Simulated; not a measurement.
Timings for C2H9BClN: r²SCAN and PBE0

C2H9BClN has 14 atoms, and is taken here as neutral and with spin multiplicity 1. A geometry optimisation at the PBE0/def2-mTZVP level (125 basis functions) took 38 s, on 4 threads of an Arm Neoverse V1. Every run below took under a minute.

Neighbour distances at the start: B–Cl 1.80 Å, B–C 1.56 to 1.58 Å, N–H 1.01 to 1.03 Å, C–H 1.09 to 1.10 Å. No bond of normal length joins C2H6BCl and NH3, which come within 2.05 Å. Geometry optimisation, run with an electronic-structure code. Settings: def2-mTZVP (125 functions). PBE0 took 38 s on 4 threads of an Arm Neoverse V1. Result: energy −621.22020 hartree, dipole 5.81 D.

Neighbour distances at the start: B–Cl 1.84 Å, B–C 1.56 to 1.57 Å, N–H 1.02 to 1.04 Å, C–H 1.10 to 1.11 Å. No bond of normal length joins C2H6BCl and NH3, which come within 2.58 Å. Geometry optimisation, run with an electronic-structure code. Settings: def2-SVP (119 functions). r²SCAN took 26 s on 4 threads of an Arm Neoverse V2. Result: energy −621.12697 hartree, dipole 5.73 D.

The PBE0/def2-mTZVP run was launched with:
    dft run input.yaml --threads 4 --pin off --max-ram 5120MiB --backend cpu --events-out ev --progress --plain --runs-dir out

Times are wall-clock times, each measured once on a host shared with other jobs, which makes it rough. The times of the program are those of a development build of December 2026. Unless noted, its times include a search for a lower state from other starts. Results belong to these settings; their convergence is not shown here.
